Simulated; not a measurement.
# Timings for CrP3H9Br3: PBE and PBE0

CrP3H9Br3 has 16 atoms, and is taken here with a charge of −1 and with spin multiplicity 5, which need not be its ground state. A run at the PBE0-D4/def2-TZVP level (354 basis functions) finished in 46 s, on 4 threads of an Intel Xeon Platinum 8259CL (Cascade Lake), building on an earlier run. Every run below took under a minute.

Neighbour distances: Cr–Br 2.50 to 2.75 Å, Cr–P 2.50 to 2.52 Å, P–H 1.41 to 1.44 Å. No bond of normal length joins CrP2H6Br3 and PH3, which come within 3.20 Å. Single points, run with an electronic-structure code. Settings: def2-TZVP (354 functions); unrestricted; no search from other starts; started from an earlier run. Each one ran with 4 threads of an Intel Xeon Platinum 8259CL (Cascade Lake).

| Method | Energy (hartree) | Wall time |
| --- | --- | --- |
| PBE-D4 | −9794.83734 | 15 s |
| PBE0-D4 | −9795.22358 | 46 s |

No ratio is drawn from the two times, because of a start from an earlier run.

The PBE0-D4 run was launched with `dft run in.yaml --threads 4 --pin off --events-out ev --progress --plain --max-ram 9574MiB`.

Times are wall-clock times, each measured once on a shared host, where other jobs can slow it. The program was a development build of December 2026, and later builds may differ in speed. The results hold for the settings shown, and need not be converged.
